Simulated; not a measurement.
# How long does r²SCAN take for C5H2ClFOS?

C5H2ClFOS (SMILES Fc1cc(=S)cc(Cl)o1) has 11 atoms, and is taken here as neutral and with spin multiplicity 1. A run at the r²SCAN-D4/def2-SVP level (144 basis functions) finished in 2.2 s, on 4 threads of an Arm Neoverse V1. Every run below took under ten seconds.

Neighbour distances include: C–Cl 1.71 Å, C–S 1.64 Å, C–F 1.33 Å, C–O 1.34 to 1.36 Å. Single points, computed with an electronic-structure code. Each run used 4 threads of an Arm Neoverse V1.
- r²SCAN-D4 (def2-SVP, 144 functions; no search from other starts): 2.2 s; energy −1224.37409 hartree
- HF (STO-3G, 55 functions): 0.32 s; energy −1207.74691 hartree

No cost ratio is given, since the runs differ in settings.

The r²SCAN-D4/def2-SVP run was launched with `dft run input.yaml --threads 4 --pin off --max-ram 7830MiB --events-out events.jsonl --progress --plain --runs-dir runs`.

Times are wall-clock times, each measured once on a shared host, where other jobs can slow it. The program was a development build of December 2026, and later builds may differ in speed. Unless noted, its times include a search for a lower state from other starts. Results belong to these settings; their convergence is not shown here.
